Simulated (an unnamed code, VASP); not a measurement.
# AlBH6 at 2 levels of theory: results, times and hardware

The system is a crystal of composition AlBH6. A relaxation of cell and atoms at the r²SCAN+rVV10 level (8 atoms, 6×6×6 k mesh) finished in 18 min in VASP, with 1 MPI rank on an Intel Xeon (Emerald Rapids).

Starting cell: 8 atoms, space group Fm-3m, edges of 4.442 Å, angles of 60°, 7.75 Å³ per atom. Relaxation of cell and atoms, computed with VASP 6.6.1. Settings: plane waves to 550 eV with PAW (Al, B, H); a 6×6×6 k mesh; no spin polarisation. r²SCAN+rVV10 took 18 min with 1 MPI rank on an Intel Xeon (Emerald Rapids). Result: relaxed volume 7.51 Å³/atom, no gap.

The time of r²SCAN+rVV10 includes a first relaxation with PBE, which took 60 s. A busy host probably lengthened the run of r²SCAN+rVV10.

Starting cell: 8 atoms, space group Fm-3m, edges of 4.810 Å, angles of 60°, 9.84 Å³ per atom. Relaxation of cell and atoms, computed with the unnamed code. Further output: fields on a grid. Settings: plane waves to 420 eV with PAW; a 6×6×6 k mesh; no spin polarisation. PBEsol result: relaxed volume 7.75 Å³/atom, no gap.

Each step of the r²SCAN+rVV10 run was launched with `mpirun -np 1 vasp_std > vasp.out`.

Times are wall-clock times, each measured once on a shared host, where other jobs can slow it. Results belong to these settings; their convergence is not shown here.
